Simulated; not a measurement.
# The cost of calculations on Li2HgGeTe4

The system is a crystal of composition Li2HgGeTe4. A run at the r²SCAN level (8 atoms, 6×6×6 k mesh) needed 71 s, on 2 threads of an Arm Neoverse V2. Every run below took under five minutes.

Cell: 8 atoms, space group I-4, edges of 7.638 Å, angles of 130.2°, 130.2° and 73.2°, 31.77 Å³ per atom. Single points with forces, stress and bands on a path, run with an electronic-structure code. Settings: a 6×6×6 k mesh; no spin polarisation. Each one ran with 2 threads of an Arm Neoverse V2.

| Method | Basis | Gap (eV) | Pressure (GPa) | Largest force (eV/Å) | Wall time |
| --- | --- | --- | --- | --- | --- |
| PBE | PAW, 420 eV | 1.03 | 0.9 | 0.203 | 33 s |
| r²SCAN | PAW, 500 eV | 1.28 | 0.0 | 0.004 | 71 s |

No ratio is drawn from the two times, since the runs differ in settings.

Starting cell: 8 atoms, space group I-4, edges of 7.560 Å, angles of 130.2°, 130.2° and 73.1°, 30.79 Å³ per atom. Relaxation of cell and atoms, computed with an electronic-structure code. Settings: plane waves to 500 eV with PAW; a 6×6×6 k mesh; no spin polarisation. r²SCAN+rVV10 took 65 s on 4 threads of an Intel Xeon 6975P-C (Granite Rapids). Result: relaxed volume 31.04 Å³/atom, gap 1.24 eV.

The r²SCAN run was launched with `dft run input.yaml --threads 2 --pin off --max-ram 3686MiB --backend cpu --events-out ev --progress --plain --runs-dir out`.

Times are wall-clock times, each measured once on a shared host, where other jobs can slow it. The times of the program are those of a development build of December 2026. Gaps are read on the k mesh, which can miss the band edges. The results hold for the settings shown, and need not be converged.
